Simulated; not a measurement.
# Timings for C4H5BrGeS: r²SCAN, CCSD(T) and more

C4H5BrGeS (SMILES [GeH3][c]1csc(Br)c1) has 12 atoms, and is taken here as neutral and with spin multiplicity 1. A run at the CCSD(T)/def2-SVP level (163 basis functions) needed 75 s, on 2 threads of an Intel Xeon Platinum 8488C (Sapphire Rapids). Every run below took under five minutes.

Neighbour distances include: C–Br 1.88 Å, Ge–C 1.95 Å, C–S 1.73 to 1.74 Å, C–C 1.37 to 1.44 Å. Single points, run with an electronic-structure code. Each one ran with 2 threads of an Intel Xeon Platinum 8488C (Sapphire Rapids).

| Method | Basis | Energy (hartree) | Correlation energy (hartree) | Wall time | Notes |
| --- | --- | --- | --- | --- | --- |
| MP2 | def2-TZVPP (332 functions) | −5201.07623 | −1.34804 | 25 s | 27 frozen orbitals |
| CCSD(T) | def2-SVP (163 functions) | −5200.03648 | −1.19917 | 75 s | 27 frozen orbitals |

No cost ratio is given, since the runs differ in settings.

Another geometry was used too. Neighbour distances include: C–Br 1.88 Å, Ge–C 1.94 Å, C–S 1.72 to 1.73 Å, C–C 1.36 to 1.42 Å. Single point, run with an electronic-structure code. Settings: def2-SVP (163 functions); no search from other starts. r²SCAN-D4 took 3.0 s on 2 threads of an Intel Xeon Platinum 8488C (Sapphire Rapids). Result: energy −5203.82068 hartree, HOMO–LUMO gap 4.42 eV.

The CCSD(T)/def2-SVP run was launched with `dft run input.yaml --threads 2 --pin off --max-ram 5220MiB --events-out events.jsonl --progress --plain --runs-dir runs`.

Times are wall-clock times, each measured once on a host shared with other jobs, which makes it rough. The times of the program are those of a development build of December 2026. Unless noted, its times include a search for a lower state from other starts. Results belong to these settings; their convergence is not shown here.
